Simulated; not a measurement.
# The cost of calculations on Li3Sn

The system is a crystal of composition Li3Sn. A relaxation of cell and atoms at the r²SCAN level (4 atoms, 16×16×16 k mesh) took 4.4 min, on 1 thread of an Intel Xeon 6975P-C (Granite Rapids). Every run below took under ten minutes.

Starting cell: 4 atoms, space group I4/mmm, edges of 5.258 Å, angles of 135.6°, 135.6° and 64.7°, 17.57 Å³ per atom. Relaxations of cell and atoms, run with an electronic-structure code. Settings: a 16×16×16 k mesh; no spin polarisation.

| Method | Basis | Relaxed volume (Å³/atom) | Gap (eV) | Wall time | Hardware |
| --- | --- | --- | --- | --- | --- |
| PBE | PAW, 420 eV | 17.78 | none | 6.4 min | 1 thread, Arm Neoverse V1 |
| r²SCAN | PAW, 500 eV | 17.71 | none | 4.4 min | 1 thread, Intel Xeon 6975P-C (Granite Rapids) |

No cost ratio is given, since the runs differ in hardware and settings.

The r²SCAN run was launched with `dft run input.yaml --threads 1 --pin off --max-ram 2560MiB --backend cpu --events-out ev --progress --plain --runs-dir out`.

Times are wall-clock times, each measured once on a shared host, where other jobs can slow it. The program was a development build of December 2026, and later builds may differ in speed. Results belong to these settings; their convergence is not shown here.
